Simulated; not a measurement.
C3H6O5S: results and run times by method

C3H6O5S (SMILES COS(=O)(=O)COC=O) has 15 atoms, and is taken here as neutral and with spin multiplicity 1. A run at the CCSD(T)/def2-SVP level (160 basis functions) took 76 s, on 4 threads of an Arm Neoverse V2. Every run below took under five minutes.

Neighbour distances: S–O 1.46 to 1.65 Å, C–S 1.84 Å, C–O 1.21 to 1.44 Å, C–H 1.11 to 1.12 Å. Single points, run with an electronic-structure code. Each one ran with 4 threads of an Arm Neoverse V2.

Method   Basis                       Energy (hartree)  Correlation energy (hartree)  Wall time  Notes
MP2      def2-TZVPP (374 functions)  −890.97009        −1.86946                      14 s       13 frozen orbitals
CCSD(T)  def2-SVP (160 functions)    −889.87242        −1.56680                      76 s       13 frozen orbitals

No cost ratio is given, since the runs differ in settings.

Another geometry was used too. Neighbour distances: S–O 1.42 to 1.59 Å, C–S 1.86 Å, C–O 1.19 to 1.42 Å, C–H 1.08 to 1.10 Å. Single point, run with an electronic-structure code. Settings: def2-SVP (160 functions); no search from other starts. r²SCAN-D4 took 2.1 s on 4 threads of an Arm Neoverse V2. Result: energy −891.38380 hartree.

The CCSD(T)/def2-SVP run was launched with:
    dft run input.yaml --threads 4 --pin off --max-ram 7830MiB --events-out events.jsonl --progress --plain --runs-dir runs

Times are wall-clock times, each measured once on a shared host, where other jobs can slow it. The program was a development build of December 2026, and later builds may differ in speed. Unless noted, its times include a search for a lower state from other starts. The results hold for the settings shown, and need not be converged.
